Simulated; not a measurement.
# Si15C16H2: results and run times by method

The system is a supercell of composition Si15C16H2 with a charge of +2 per cell. A run at the HSE06 level (33 atoms, 1×1×1 shifted k mesh) took 7.5 s, on 8 threads of an Intel Xeon Platinum 8488C (Sapphire Rapids), building on an earlier run. Every run below took under ten seconds.

Cell: 33 atoms, edges of 6.188, 6.188 and 10.129 Å, angles of 90°, 90° and 120°, 10.18 Å³ per atom. Single points with forces, computed with an electronic-structure code. Settings: a 1×1×1 shifted k mesh; no spin polarisation. Each one ran with 8 threads of an Intel Xeon Platinum 8488C (Sapphire Rapids).

| Method | Basis | Gap (eV) | Largest force (eV/Å) | Wall time | Notes |
| --- | --- | --- | --- | --- | --- |
| PBE | PAW (an earlier set), 550 eV | 0.63 | 0.019 | 1.3 s |  |
| r²SCAN | PAW (an earlier set), 500 eV | 0.77 | 0.252 | 1.9 s |  |
| HSE06 | PAW (an earlier set), 420 eV | – | 0.447 | 7.5 s | started from an earlier run; also populations and analysis of states |

No ratio to PBE is drawn for r²SCAN or HSE06, since the runs differ in settings. At one k point in this cell, the results of HSE06 may be off.

The HSE06 run was launched with `dft run input.yaml --threads 8 --pin off --max-ram 18841MiB --backend cpu --events-out ev --progress --plain --runs-dir out`.

Each time is the wall time of a single run on a shared host, where other jobs can slow it. The program was a development build of December 2026, and later builds may differ in speed. Gaps lie between the cell's highest filled and lowest empty level on the k mesh. The 1×1×1 mesh is coarse, and a denser one would cost more. The results hold for the settings shown, and need not be converged.
